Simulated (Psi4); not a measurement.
# C3HO at 4 levels of theory: results, times and hardware

C3HO has 5 atoms, and is taken here with a charge of +1 and with spin multiplicity 1. A run at the CCSD/6-311+G** level (94 basis functions) needed 17 s in Psi4, on 1 thread of an Intel Xeon 6975P-C (Granite Rapids). Every run below took under a minute.

Neighbour distances: C–O 1.18 Å, C–C 1.34 to 1.45 Å, C–H 1.07 Å. Single points, computed with Psi4 1.11. Settings: 6-311+G** (94 functions). Each one ran with 1 thread of an Intel Xeon 6975P-C (Granite Rapids).

| Method | Energy (hartree) | Correlation energy (hartree) | HOMO–LUMO gap (eV) | Wall time | Notes |
| --- | --- | --- | --- | --- | --- |
| SVWN5 | −188.10296 | – | 2.77 | 6.3 s |  |
| HF | −188.58001 | – | 11.61 | 2.2 s |  |
| MP2 | −189.19086 | −0.61085 | – | 3.9 s | 4 frozen orbitals |
| CCSD | −189.18385 | −0.60384 | – | 17 s | 4 frozen orbitals |

At the same numerical settings on the same kind of machine, CCSD took about 4.3 times as long as MP2. MP2 gives 101 % of the correlation energy of CCSD.

The CCSD run was launched with `psi4 -i input.dat -o output.dat -n 1`.

Times are wall-clock times, each measured once on a host shared with other jobs, which makes it rough. Results belong to these settings; their convergence is not shown here.
